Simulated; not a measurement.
The cost of calculations on C4H4BrNS

C4H4BrNS (SMILES Nc1csc(Br)c1) has 11 atoms, and is taken here as neutral and with spin multiplicity 1. A run at the CCSD(T)/def2-SVP level (140 basis functions) took 70 s, on 2 threads of an Arm Neoverse V1. Every run below took under five minutes.

Neighbour distances include: C–Br 1.86 Å, C–S 1.72 to 1.73 Å, C–N 1.39 Å, C–C 1.37 to 1.43 Å. Single points, computed with an electronic-structure code. Hardware for each run: 2 threads of an Arm Neoverse V1.

Method   Basis                       Energy (hartree)  Correlation energy (hartree)  Wall time  Notes
MP2      def2-TZVPP (301 functions)  −3179.55188       −1.29471                      21 s       19 frozen orbitals
CCSD(T)  def2-SVP (140 functions)    −3178.69246       −1.12862                      70 s       19 frozen orbitals

No ratio is drawn from the two times, since the runs differ in settings.

Another geometry was used too. Neighbour distances include: C–Br 1.88 Å, C–S 1.72 to 1.73 Å, C–N 1.38 Å, C–C 1.36 to 1.42 Å. Single point, computed with an electronic-structure code. Settings: def2-SVP (140 functions); no search from other starts. r²SCAN-D4 took 4.8 s on 2 threads of an Arm Neoverse V1. Result: energy −3181.17395 hartree, HOMO–LUMO gap 3.87 eV.

The CCSD(T)/def2-SVP run was launched with:
    dft run input.yaml --threads 2 --pin off --max-ram 5220MiB --events-out events.jsonl --progress --plain --runs-dir runs

Times are wall-clock times, each measured once on a host shared with other jobs, which makes it rough. The program was a development build of December 2026, and later builds may differ in speed. Unless noted, its times include a search for a lower state from other starts. Results belong to these settings; their convergence is not shown here.
